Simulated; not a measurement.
# GaB7 at 8 levels of theory: results, times and hardware

GaB7 has 8 atoms, and is taken here as neutral and with spin multiplicity 1. A run at the CCSD(T)/def2-SVP level (130 basis functions) needed 14 s, on 4 threads of an Arm Neoverse V2, building on an earlier run. Every run below took under a minute.

Neighbour distances: Ga–B 2.02 to 2.36 Å, B–B 1.51 to 1.88 Å. Single points, run with an electronic-structure code. Settings: no search from other starts; started from an earlier run. Hardware for each run: 4 threads of an Arm Neoverse V2.

| Method | Basis | Energy (hartree) | Correlation energy (hartree) | HOMO–LUMO gap (eV) | Wall time | Notes |
| --- | --- | --- | --- | --- | --- | --- |
| PBE-D4 | def2-TZVP (265 functions) | −2098.08054 | – | 0.37 | 2.7 s |  |
| B97M-V | def2-TZVP (265 functions) | −2098.36168 | – | 0.51 | 9.5 s |  |
| r²SCAN-D4 | def2-TZVP (265 functions) | −2098.50516 | – | 0.51 | 5.5 s |  |
| HSE06-D4 | def2-TZVP (265 functions) | −2098.12027 | – | 1.04 | 4.4 s |  |
| PBE0-D4 | def2-TZVP (265 functions) | −2098.13243 | – | 1.78 | 5.5 s |  |
| MP2 | def2-TZVP (265 functions) | −2096.67559 | −0.90564 | – | 5.5 s | 16 frozen orbitals |
| RPA@PBE | def2-TZVP (265 functions) | −2097.11702 | −1.42587 | – | 14 s | 16 frozen orbitals |
| CCSD(T) | def2-SVP (130 functions) | −2096.19410 | −0.85511 | – | 14 s | 16 frozen orbitals |

No ratio to PBE-D4/def2-TZVP is drawn for the higher levels, because of different settings or a start from an earlier run.

The CCSD(T)/def2-SVP run was launched with `dft run in.yaml --threads 4 --pin off --events-out ev --progress --plain --max-ram 4787MiB`.

Times are wall-clock times, each measured once on a shared host, where other jobs can slow it. The program was a development build of December 2026, and later builds may differ in speed. Results belong to these settings; their convergence is not shown here.
